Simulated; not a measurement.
# How long does CCSD(T) take for C3H9B2F2N?

C3H9B2F2N (SMILES BN(CCC)B(F)F) has 17 atoms, and is taken here as neutral and with spin multiplicity 3, which need not be its ground state. A run at the CCSD(T)/def2-SVP level (157 basis functions) took 5.3 min, on 4 threads of an Arm Neoverse V1. Every run below took under ten minutes.

Neighbour distances include: B–F 1.32 to 1.33 Å, C–N 1.47 Å, C–C 1.53 to 1.54 Å, B–N 1.44 to 1.46 Å. Single points, computed with an electronic-structure code. Settings: unrestricted. Hardware for each run: 4 threads of an Arm Neoverse V1.
- MP2 (def2-TZVPP, 374 functions; 8 frozen orbitals): 33 s; energy −423.16832 hartree, correlation energy −1.41509 hartree
- CCSD(T) (def2-SVP, 157 functions; 8 frozen orbitals): 5.3 min; energy −422.48335 hartree, correlation energy −1.22357 hartree

No cost ratio is given, since the runs differ in settings.

The CCSD(T)/def2-SVP run was launched with `dft run input.yaml --threads 4 --pin off --max-ram 7830MiB --events-out events.jsonl --progress --plain --runs-dir runs`.

Times are wall-clock times, each measured once on a shared host, where other jobs can slow it. The program was a development build of December 2026, and later builds may differ in speed. Unless noted, its times include a search for a lower state from other starts. Results belong to these settings; their convergence is not shown here.
